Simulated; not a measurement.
# Timings for GeSi2H3OF: HF and r²SCAN

GeSi2H3OF has 8 atoms, and is taken here as neutral and with spin multiplicity 1. A run at the r²SCAN-D4/def2-SVP level (111 basis functions) needed 2.1 s, on 2 threads of an Arm Neoverse V1. Every run below took under ten seconds.

Neighbour distances include: Ge–O 1.84 Å, Si–Si 2.33 Å, Si–F 1.72 Å, Si–O 1.60 Å. Single points, computed with an electronic-structure code. Each run used 2 threads of an Arm Neoverse V1.

| Method | Basis | Energy (hartree) | Wall time | Notes |
| --- | --- | --- | --- | --- |
| r²SCAN-D4 | def2-SVP (111 functions) | −2832.15471 | 2.1 s | no search from other starts |
| HF | STO-3G (49 functions) | −2796.54042 | 0.30 s |  |

No ratio is drawn from the two times, since the runs differ in settings.

The r²SCAN-D4/def2-SVP run was launched with `dft run input.yaml --threads 2 --pin off --max-ram 4350MiB --events-out events.jsonl --progress --plain --runs-dir runs`.

Times are wall-clock times, each measured once on a shared host, where other jobs can slow it. The program was a development build of December 2026, and later builds may differ in speed. Unless noted, its times include a search for a lower state from other starts. The results hold for the settings shown, and need not be converged.
